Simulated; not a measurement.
# GaAsO4: results and run times by method

The system is a crystal of composition GaAsO4. A relaxation of cell and atoms at the r²SCAN+rVV10 level (12 atoms, 6×6×4 k mesh) took 2.9 min, on 4 threads of an Arm Neoverse V1.

Starting cell: 12 atoms, space group C222_1, edges of 4.997, 4.997 and 7.221 Å, angles of 90°, 15.03 Å³ per atom. Relaxation of cell and atoms, computed with an electronic-structure code. Settings: plane waves to 500 eV with PAW; a 6×6×4 k mesh; no spin polarisation. r²SCAN+rVV10 took 2.9 min on 4 threads of an Arm Neoverse V1. Result: relaxed volume 14.02 Å³/atom, gap 4.08 eV.

Starting cell: 12 atoms, space group C222_1, edges of 4.975, 4.975 and 7.142 Å, angles of 90°, 90° and 90.2°, 14.73 Å³ per atom. Relaxation of cell and atoms, computed with an electronic-structure code. Settings: plane waves to 420 eV with PAW; a 4×4×4 k mesh; no spin polarisation. PBE took 3.8 min on 1 thread of an Arm Neoverse V1. Result: relaxed volume 15.88 Å³/atom, gap 3.25 eV.

The r²SCAN+rVV10 run was launched with `dft run input.yaml --threads 4 --pin off --max-ram 4608MiB --backend cpu --events-out ev --progress --plain --runs-dir out`.

Times are wall-clock times, each measured once on a shared host, where other jobs can slow it. The program was a development build of December 2026, and later builds may differ in speed. Gaps are read on the k mesh, which can miss the band edges. The results hold for the settings shown, and need not be converged.
